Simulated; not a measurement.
# ZnBi at 2 levels of theory: results, times and hardware

The system is a crystal of composition ZnBi. A run at the r²SCAN level (4 atoms, 12×8×6 k mesh) needed 76 s, on 1 thread of an Arm Neoverse V1. Every run below took under five minutes.

Cell: 4 atoms, space group Pmmn, edges of 3.497, 4.215 and 7.470 Å, angles of 90°, 27.53 Å³ per atom. Single points with forces and stress, run with an electronic-structure code. Settings: a 12×8×6 k mesh; no spin polarisation. Hardware for each run: 1 thread of an Arm Neoverse V1.
- PBE (plane waves to 420 eV with PAW; also bands on a path, DOS, Bader charges, populations and fields on a grid): 2.1 min; no gap, pressure 0.0 GPa, largest force 0.001 eV/Å
- r²SCAN (plane waves to 500 eV with PAW): 76 s; no gap, pressure −1.6 GPa, largest force 0.355 eV/Å

No ratio is drawn from the two times, since the runs differ in settings.

The r²SCAN run was launched with `dft run input.yaml --threads 1 --pin off --max-ram 2560MiB --backend cpu --events-out ev --progress --plain --runs-dir out`.

Each time is the wall time of a single run on a shared host, where other jobs can slow it. The program was a development build of December 2026, and later builds may differ in speed. Results belong to these settings; their convergence is not shown here.
